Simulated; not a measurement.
# C10H22S: results and run times by method

C10H22S (SMILES CC(C)CCSCCC(C)C) has 33 atoms, and is taken here as neutral and with spin multiplicity 1. A run at the CCSD(T)/def2-TZVPP level (660 basis functions) took 1.8 min, on one NVIDIA H100 GPU and 11 threads of an AMD EPYC 7R13 (Zen 3). Every run below took under five minutes.

Neighbour distances: C–S 1.81 Å, C–C 1.52 to 1.53 Å, C–H 1.09 to 1.10 Å. Single points, computed with an electronic-structure code. Each one ran with one NVIDIA H100 GPU and 11 threads of an AMD EPYC 7R13 (Zen 3).

| Method | Basis | Energy (hartree) | Correlation energy (hartree) | HOMO–LUMO gap (eV) | Dipole (D) | Wall time | Notes |
| --- | --- | --- | --- | --- | --- | --- | --- |
| LDA | def2-TZVPP (660 functions) | −787.55031 | – | 4.84 | – | 4.9 s |  |
| BLYP-D4 | def2-TZVPP (660 functions) | −792.47593 | – | 4.82 | – | 3.0 s |  |
| B97M-V | def2-TZVPP (660 functions) | −792.59234 | – | 5.39 | – | 3.6 s |  |
| r²SCAN-D4 | def2-TZVPP (660 functions) | −792.40371 | – | 5.57 | 1.91 | 7.5 s | also forces |
| HSE06-D4 | def2-TZVPP (660 functions) | −792.03575 | – | 6.16 | – | 2.8 s |  |
| PBE0-D4 | def2-TZVPP (660 functions) | −792.07069 | – | 6.93 | – | 2.4 s |  |
| r²SCANh-D4 | def2-TZVPP (660 functions) | −792.39159 | – | 6.35 | – | 7.0 s |  |
| B2PLYP | def2-TZVPP (660 functions) | −792.15725 | – | – | – | 9.0 s | 15 frozen orbitals |
| MP2 | def2-QZVPP (1300 functions) | −791.27775 | −2.06758 | – | – | 16 s | 15 frozen orbitals |
| RPA@PBE | def2-TZVPP (660 functions) | −792.34165 | −3.26863 | – | – | 4.8 s | 15 frozen orbitals |
| CCSD(T) | def2-TZVPP (660 functions) | −791.32947 | −2.14894 | – | – | 1.8 min | 15 frozen orbitals |

No ratio to LDA/def2-TZVPP is drawn for the higher levels, because of different settings or a GPU on a shared host.

The CCSD(T)/def2-TZVPP run was launched with `dft run in.yaml --threads 11 --pin off --events-out ev --progress --plain --max-ram 174080MiB --backend cuda --devices 0, --max-vram 75GiB`.

Each time is the wall time of a single run on a host shared with other jobs, which makes it rough. The times of the program are those of a development build of December 2026. Unless noted, its times include a search for a lower state from other starts. Results belong to these settings; their convergence is not shown here.
